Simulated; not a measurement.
# How long does RPA@PBE take for CoS2?

CoS2 has 3 atoms, and is taken here with a charge of −1 and with spin multiplicity 5, which need not be its ground state. A run at the RPA@PBE/def2-TZVPD level (140 basis functions) took 3.6 s, on 4 threads of an Arm Neoverse V2, building on an earlier run. Every run below took under a minute.

Neighbour distances: Co–S 2.24 Å, S–S 2.11 Å. Single points, run with an electronic-structure code. Settings: def2-TZVPD (140 functions); unrestricted; no search from other starts; started from an earlier run. Each run used 4 threads of an Arm Neoverse V2.

| Method | Energy (hartree) | Correlation energy (hartree) | Wall time | Notes |
| --- | --- | --- | --- | --- |
| BLYP-D4 | −2179.35828 | – | 4.5 s |  |
| PBE-D4 | −2178.70641 | – | 4.1 s |  |
| r²SCAN-D4 | −2179.20500 | – | 12 s |  |
| HF | −2176.55722 | – | 3.2 s |  |
| HSE06-D4 | −2178.73742 | – | 7.0 s |  |
| PBE0-D4 | −2178.75724 | – | 7.5 s |  |
| ωB97X-V | −2178.96928 | – | 22 s |  |
| RPA@PBE | −2177.74784 | −1.38348 | 3.6 s | 15 frozen orbitals |

No ratio to PBE-D4 is drawn for the higher levels, because of a start from an earlier run. The highest filled level lies above zero in at least one run, where the extra charge is then held only by the finite basis.

The RPA@PBE run was launched with `dft run in.yaml --threads 4 --pin off --events-out ev --progress --plain --max-ram 3916MiB`.

Each time is the wall time of a single run on a shared host, where other jobs can slow it. The times of the program are those of a development build of December 2026. Results belong to these settings; their convergence is not shown here.
